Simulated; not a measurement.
How long does r²SCAN take for CF2OZn?

CF2OZn has 5 atoms, and is taken here with a charge of +1 and with spin multiplicity 2. A run at the r²SCAN-D4/def2-SVP level (87 basis functions) finished in 7.2 s, on 1 thread of an Arm Neoverse V1.

Neighbour distances: Zn–F 1.73 Å, Zn–O 2.03 Å, C–O 1.10 Å. Single points, run with an electronic-structure code. Settings: unrestricted. Each run used 1 thread of an Arm Neoverse V1.

Method     Basis                    Energy (hartree)  Wall time  Notes
r²SCAN-D4  def2-SVP (87 functions)  −2091.33659       7.2 s      no search from other starts
HF         STO-3G (38 functions)    −2064.56215       2.7 s

No cost ratio is given, since the runs differ in settings. ⟨S²⟩ of the unrestricted determinant reaches 1.71, against 0.75 for a pure spin state.

The r²SCAN-D4/def2-SVP run was launched with:
    dft run input.yaml --threads 1 --pin off --max-ram 2610MiB --events-out events.jsonl --progress --plain --runs-dir runs

Times are wall-clock times, each measured once on a host shared with other jobs, which makes it rough. The program was a development build of December 2026, and later builds may differ in speed. Unless noted, its times include a search for a lower state from other starts. The results hold for the settings shown, and need not be converged.
